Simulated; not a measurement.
# Timings for CH2BOSi: PBE, CCSD(T) and more

CH2BOSi (SMILES OB=C=[SiH]) has 6 atoms, and is taken here as neutral and with spin multiplicity 2. A run at the CCSD(T)/def2-TZVPP level (163 basis functions) finished in 1.9 min, on 2 threads of an AMD EPYC 7R43 (Zen 3).

Neighbour distances include: Si–C 1.68 Å, B–O 1.32 Å, B–C 1.38 Å, Si–H 1.51 Å. Single points, computed with an electronic-structure code. Settings: def2-TZVPP (163 functions); unrestricted. Hardware for each run: 2 threads of an AMD EPYC 7R43 (Zen 3).

| Method | Energy (hartree) | Correlation energy (hartree) | Wall time | Notes |
| --- | --- | --- | --- | --- |
| PBE-D4 | −428.54534 | – | 2.9 s |  |
| r²SCAN-D4 | −428.75496 | – | 8.0 s |  |
| B3LYP-D4 | −428.89046 | – | 4.5 s |  |
| PBE0-D4 | −428.57027 | – | 6.5 s |  |
| ωB97M-V | −428.78457 | – | 16 s |  |
| CCSD(T) | −428.11745 | −0.62108 | 1.9 min | 8 frozen orbitals |

No ratio to PBE-D4 is drawn for the higher levels, because of different settings or searches for a lower state. ⟨S²⟩ of the unrestricted determinant reaches 0.97, against 0.75 for a pure spin state. The T1 diagnostic reaches 0.046, so coupled cluster is less dependable here than usual.

The CCSD(T) run was launched with `dft run in.yaml --threads 2 --pin off --events-out ev --progress --plain --max-ram 4352MiB`.

Times are wall-clock times, each measured once on a shared host, where other jobs can slow it. The times of the program are those of a development build of December 2026. Unless noted, its times include a search for a lower state from other starts. Results belong to these settings; their convergence is not shown here.
